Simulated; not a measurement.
# Timings for LiInO2: PBE, HSE06 and more

The system is a crystal of composition LiInO2. A run at the HSE06 level (4 atoms, 6×6×6 k mesh) finished in 3.3 min, on 2 threads of an Intel Xeon Platinum 8175M (Skylake). Every run below took under five minutes.

Cell: 4 atoms, space group R3m, edges of 5.679 Å, angles of 34.5°, 13.07 Å³ per atom. Single points with forces, stress and bands on a path, computed with an electronic-structure code. Settings: no spin polarisation. Hardware for each run: 2 threads of an Intel Xeon Platinum 8175M (Skylake).

| Method | Basis | k mesh | Gap (eV) | Pressure (GPa) | Largest force (eV/Å) | Wall time | Notes |
| --- | --- | --- | --- | --- | --- | --- | --- |
| PBE | PAW, 420 eV | 8×8×8 | 0.22 | 4.6 | 0.322 | 5.1 s | also fields on a grid |
| r²SCAN | PAW, 500 eV | 8×8×8 | 0.60 | 0.6 | 0.002 | 12 s | also fields on a grid |
| HSE06 | PAW, 420 eV | 6×6×6 | 1.57 | 0.0 | 0.253 | 3.3 min |  |

No ratio to PBE is drawn for r²SCAN or HSE06, since the runs differ in settings.

The HSE06 run was launched with `dft run input.yaml --threads 2 --pin off --max-ram 2211MiB --backend cpu --events-out ev --progress --plain --runs-dir out`.

Times are wall-clock times, each measured once on a host shared with other jobs, which makes it rough. The program was a development build of December 2026, and later builds may differ in speed. Gaps are read on the k mesh, which can miss the band edges. Results belong to these settings; their convergence is not shown here.
